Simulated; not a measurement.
# Timings for CH9GeN: PBE, CCSD(T) and more

CH9GeN has 12 atoms, and is taken here as neutral and with spin multiplicity 1. A run at the CCSD(T)/def2-TZVPP level (236 basis functions) needed 3.9 min, on 4 threads of an AMD EPYC. Every run below took under five minutes.

Neighbour distances: Ge–C 1.95 Å, Ge–H 1.54 Å, N–H 1.01 Å, C–H 1.09 Å. No bond of normal length joins CH6Ge and NH3, which come within 2.76 Å. The geometry need not be a minimum. Single points, run with an electronic-structure code. Each run used 4 threads of an AMD EPYC.

| Method | Basis | Energy (hartree) | Correlation energy (hartree) | HOMO–LUMO gap (eV) | Wall time | Notes |
| --- | --- | --- | --- | --- | --- | --- |
| LDA | def2-TZVPP (236 functions) | −2171.24713 | – | – | 4.9 s |  |
| PBE-D4 | def2-TZVPP (236 functions) | −2174.85972 | – | – | 6.0 s |  |
| B97M-V | def2-TZVPP (236 functions) | −2174.91848 | – | – | 17 s |  |
| r²SCAN-D4 | def2-TZVPP (236 functions) | −2175.24185 | – | – | 8.6 s |  |
| HF | STO-3G (37 functions) | −2148.11957 | – | – | 0.41 s |  |
| B3LYP-D4 | def2-TZVPP (236 functions) | −2175.38258 | – | – | 6.0 s |  |
| PBE0-D4 | def2-TZVPP (236 functions) | −2174.93272 | – | 8.49 | 7.5 s |  |
| ωB97M-V | def2-TZVPP (236 functions) | −2175.12317 | – | – | 17 s |  |
| B2PLYP | def2-TZVPP (236 functions) | −2174.85150 | – | – | 14 s | 11 frozen orbitals |
| MP2 | def2-QZVPP (473 functions) | −2173.99170 | −0.98492 | – | 42 s | 11 frozen orbitals |
| RPA@PBE | def2-TZVPP (236 functions) | −2174.07610 | −1.16316 | – | 15 s | 11 frozen orbitals |
| CCSD(T) | def2-TZVPP (236 functions) | −2173.71781 | −0.75825 | – | 3.9 min | 11 frozen orbitals |

At the same numerical settings on the same kind of machine, B2PLYP/def2-TZVPP took about 0.85 times as long as B97M-V/def2-TZVPP, RPA@PBE/def2-TZVPP about as long and CCSD(T)/def2-TZVPP about 14 times. A ratio under one can come from fewer iterations or a quieter host. No ratio to B97M-V/def2-TZVPP is drawn for MP2/def2-QZVPP, since the runs differ in settings.

The CCSD(T)/def2-TZVPP run was launched with `dft run in.yaml --threads 4 --pin off --events-out ev --progress --plain --max-ram 9574MiB`.

Each time is the wall time of a single run on a host shared with other jobs, which makes it rough. The times of the program are those of a development build of December 2026. Unless noted, its times include a search for a lower state from other starts. The results hold for the settings shown, and need not be converged.
